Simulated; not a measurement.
# The cost of calculations on CH3BCl2

CH3BCl2 has 7 atoms, and is taken here as neutral and with spin multiplicity 1. A geometry optimisation at the PBE0-D4/def2-TZVP level (154 basis functions) needed 2.9 min, on 2 threads of an Arm Neoverse V1.

Neighbour distances at the start include: C–Cl 1.83 Å, B–Cl 1.76 Å, B–C 1.57 Å, Cl–H 1.62 Å. Geometry optimisation, run with an electronic-structure code. Settings: def2-TZVP (154 functions). PBE0-D4 took 2.9 min on 2 threads of an Arm Neoverse V1. Result: energy −984.85979 hartree, dipole 1.68 D.

Neighbour distances at the start include: C–Cl 1.80 Å, B–Cl 1.74 Å, B–C 1.56 Å, Cl–H 1.33 Å. Geometry optimisation, run with an electronic-structure code. Settings: def2-SVP (79 functions). PBE-D4 took 13 s on 2 threads of an Arm Neoverse V1. Result: energy −984.21645 hartree, dipole 1.88 D.

The PBE0-D4/def2-TZVP run was launched with `dft run in.yaml --threads 2 --pin off --events-out ev --progress --plain --max-ram 4352MiB`.

Each time is the wall time of a single run on a shared host, where other jobs can slow it. The program was a development build of December 2026, and later builds may differ in speed. Unless noted, its times include a search for a lower state from other starts. The results hold for the settings shown, and need not be converged.
